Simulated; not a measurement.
# CH9BS2 at 5 levels of theory: results, times and hardware

CH9BS2 (SMILES CS.[BH3-][SH2+]) has 13 atoms, and is taken here as neutral and with spin multiplicity 1. A run at the PBE0-D3(BJ)-ATM/def2-TZVP level (190 basis functions) finished in 5.1 s, on 1 thread of an Intel Xeon at 2.7 GHz. Every run below took under a minute.

Neighbour distances include: C–S 1.82 Å, B–S 2.03 Å, S–H 1.33 to 1.34 Å, C–H 1.08 to 1.09 Å. No bond of normal length joins CH4S and BH5S, which come within 2.41 Å. Single points, run with an electronic-structure code. Each one ran with 1 thread of an Intel Xeon at 2.7 GHz.
- PBE-D4 (def2-TZVP, 190 functions): 4.2 s; energy −864.31347 hartree
- SVWN5 (def2-TZVP, 190 functions): 2.7 s; energy −861.29642 hartree
- HF (pcseg-1, 109 functions): 1.6 s; energy −862.72626 hartree
- PBE0-D3(BJ)-ATM (def2-TZVP, 190 functions): 5.1 s; energy −864.40164 hartree
- ωB97X (def2-TZVP, 190 functions): 15 s; energy −864.74524 hartree

At the same numerical settings on the same kind of machine, ωB97X/def2-TZVP took about 5.6 times as long as SVWN5/def2-TZVP. No ratio to SVWN5/def2-TZVP is drawn for PBE0-D3(BJ)-ATM/def2-TZVP, since the runs differ in settings.

The PBE0-D3(BJ)-ATM/def2-TZVP run was launched with `dft run job.yaml --threads 1 --pin off --max-ram 2610MiB --events-out events.jsonl --progress --plain --runs-dir runs`.

Times are wall-clock times, each measured once on a shared host, where other jobs can slow it. The program was a development build of December 2026, and later builds may differ in speed. Unless noted, its times include a search for a lower state from other starts. The results hold for the settings shown, and need not be converged.
